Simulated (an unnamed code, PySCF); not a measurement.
# Timings for C2H7In: PBE, CCSD(T) and more

C2H7In has 10 atoms, and is taken here as neutral and with spin multiplicity 1. A run at the CCSD(T)/def2-TZVPP level (210 basis functions) finished in 93 s in the unnamed code, on 2 threads of an Arm Neoverse V2, building on an earlier run.

Neighbour distances: In–C 2.20 Å, C–C 1.54 Å, In–H 1.76 Å, C–H 1.11 Å. Single points, computed with the unnamed code. Settings: no search from other starts; core potential; started from an earlier run. Each run used 2 threads of an Arm Neoverse V2.

| Method | Basis | Energy (hartree) | Correlation energy (hartree) | HOMO–LUMO gap (eV) | Wall time | Notes |
| --- | --- | --- | --- | --- | --- | --- |
| PBE-D4 | def2-TZVP (154 functions) | −270.43032 | – | 3.60 | 1.6 s |  |
| revPBE-D4 | def2-TZVP (154 functions) | −270.59105 | – | 3.67 | 1.6 s |  |
| B97M-V | def2-TZVP (154 functions) | −270.55156 | – | 3.85 | 7.5 s |  |
| r²SCAN-D4 | def2-TZVP (154 functions) | −270.56285 | – | 4.10 | 3.2 s |  |
| HF | def2-TZVP (154 functions) | −269.00585 | – | 10.35 | 0.80 s |  |
| B3LYP-D4 | def2-TZVP (154 functions) | −270.63352 | – | 4.96 | 2.2 s |  |
| CAM-B3LYP-D4 | def2-TZVP (154 functions) | −270.47885 | – | 7.49 | 2.3 s |  |
| r²SCANh-D4 | def2-TZVP (154 functions) | −270.54661 | – | 4.76 | 3.4 s |  |
| MP2 | def2-TZVP (154 functions) | −269.64201 | −0.63615 | – | 1.6 s | 6 frozen orbitals |
| RPA@PBE | def2-TZVP (154 functions) | −269.99119 | −1.02656 | – | 3.7 s | 6 frozen orbitals |
| CCSD(T) | def2-TZVPP (210 functions) | −269.72021 | −0.71251 | – | 93 s | 6 frozen orbitals |

No ratio to PBE-D4/def2-TZVP is drawn for the higher levels, because of different settings or a start from an earlier run.

Another geometry was used too. Neighbour distances: In–C 2.17 Å, C–C 1.52 Å, In–H 1.73 Å, C–H 1.09 to 1.10 Å. Single points, computed with PySCF 2.14.0. Settings: def2-SVP (89 functions); core potential.

| Method | Energy (hartree) | Correlation energy (hartree) | HOMO–LUMO gap (eV) | Dipole (D) | Notes |
| --- | --- | --- | --- | --- | --- |
| PBE | −270.32591 | – | 3.69 | 0.86 |  |
| r²SCAN | −270.46466 | – | 4.22 | 0.80 |  |
| HF | −268.91616 | – | 10.73 | 0.66 | also forces |
| PBE0 | −270.34942 | – | 5.57 | 0.77 |  |
| B2PLYP | −270.06822 | – | – | – | 6 frozen orbitals |
| MP2 | −269.30566 | −0.38951 | – | – | 6 frozen orbitals |
| CCSD(T) | −269.36587 | −0.44971 | – | – | 6 frozen orbitals |

MP2 gives 87 % of the correlation energy of CCSD(T).

The CCSD(T)/def2-TZVPP run was launched with `dft run in.yaml --threads 2 --pin off --events-out ev --progress --plain --max-ram 4352MiB`.

Each time is the wall time of a single run on a host shared with other jobs, which makes it rough. The times of the unnamed code are those of a development build of December 2026. The results hold for the settings shown, and need not be converged.
